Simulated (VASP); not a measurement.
# What PBE and r²SCAN cost for SrMg

The system is a crystal of composition SrMg. A run at the r²SCAN level (4 atoms, 5×5×4 k mesh) finished in 5.9 min in VASP, with 1 MPI rank on an AMD EPYC (Zen 5). Every run below took under ten minutes.

Cell: 4 atoms, space group P6_3/mmc, edges of 6.024, 6.024 and 7.070 Å, angles of 90°, 90° and 120°, 55.54 Å³ per atom. Single point with forces, stress and fields on a grid, computed with VASP 6.6.1. Settings: plane waves to 660 eV with PAW (Mg, Sr_sv); a 5×5×4 k mesh; no spin polarisation. r²SCAN took 5.9 min with 1 MPI rank on an AMD EPYC (Zen 5). Result: no gap, pressure 0.0 GPa.

The time of r²SCAN includes a first step with PBE, which took 67 s.

Another cell: 4 atoms, edges of 6.022, 6.022 and 7.026 Å, angles of 90°, 90° and 120°, 55.16 Å³ per atom. Single point with forces and stress, computed with VASP 6.6.1. Settings: plane waves to 600 eV with PAW (Mg, Sr_sv); a 5×5×3 k mesh; no spin polarisation. PBE took 80 s with 1 MPI rank on an AMD EPYC (Zen 3). Result: no gap, pressure 0.0 GPa, largest force 0.012 eV/Å.

Each step of the r²SCAN run was launched with `mpirun -np 1 vasp_std > vasp.out`.

Each time is the wall time of a single run on a host shared with other jobs, which makes it rough. Results belong to these settings; their convergence is not shown here.
